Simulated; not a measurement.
# Timings for BaZnSbF: PBE, r²SCAN and more

The system is a crystal of composition BaZnSbF. A relaxation of cell and atoms at the r²SCAN level (8 atoms, 7×7×4 k mesh) finished in 2.2 min, on 2 threads of an Arm Neoverse V2.

Starting cell: 8 atoms, space group P4/nmm, edges of 4.438, 4.438 and 9.779 Å, angles of 90°, 24.08 Å³ per atom. Relaxations of cell and atoms, run with an electronic-structure code. Settings: a 7×7×4 k mesh; no spin polarisation. Each run used 2 threads of an Arm Neoverse V2.

| Method | Basis | Relaxed volume (Å³/atom) | Gap (eV) | Wall time |
| --- | --- | --- | --- | --- |
| PBE | PAW (an earlier set), 420 eV | 24.72 | none | 73 s |
| PBEsol | PAW (an earlier set), 420 eV | 23.25 | none | 1.7 min |
| r²SCAN | PAW (an earlier set), 500 eV | 24.20 | none | 2.2 min |

No ratio to PBE is drawn for r²SCAN, since the runs differ in settings.

The r²SCAN run was launched with `dft run input.yaml --threads 2 --pin off --max-ram 5632MiB --backend cpu --events-out ev --progress --plain --runs-dir out`.

Times are wall-clock times, each measured once on a host shared with other jobs, which makes it rough. The times of the program are those of a development build of December 2026. The results hold for the settings shown, and need not be converged.
